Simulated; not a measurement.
# GaGe18H28 at 3 levels of theory: results, times and hardware

GaGe18H28 has 47 atoms, and is taken here with a charge of −1 and with spin multiplicity 1. A run at the PBE0-D4/def2-TZVP level (1080 basis functions) took 8.5 s, on one NVIDIA H100 GPU and 11 threads of an AMD EPYC 7R13 (Zen 3).

Neighbour distances: Ge–Ge 2.45 to 2.48 Å, Ga–Ge 2.44 to 2.54 Å, Ge–H 1.55 to 1.56 Å. Single points, computed with an electronic-structure code. Settings: def2-TZVP (1080 functions); no search from other starts; density fitting. Each run used one NVIDIA H100 GPU and 11 threads of an AMD EPYC 7R13 (Zen 3).
- PBE-D4 (started from an earlier run): 6.0 s; energy −39322.34768 hartree, HOMO–LUMO gap 2.60 eV
- B97M-V (started from an earlier run): 9.5 s; energy −39320.89632 hartree, HOMO–LUMO gap 2.79 eV
- PBE0-D4: 8.5 s; energy −39323.38946 hartree, HOMO–LUMO gap 4.03 eV

No ratio to PBE-D4 is drawn for B97M-V or PBE0-D4, because of different settings or a start from an earlier run.

The PBE0-D4 run was launched with `dft run in.yaml --threads 11 --pin off --events-out ev --progress --plain --max-ram 110592MiB --backend cuda --devices 0, --max-vram 75GiB`.

Each time is the wall time of a single run on a host shared with other jobs, which makes it rough. The times of the program are those of a development build of December 2026. Results belong to these settings; their convergence is not shown here.
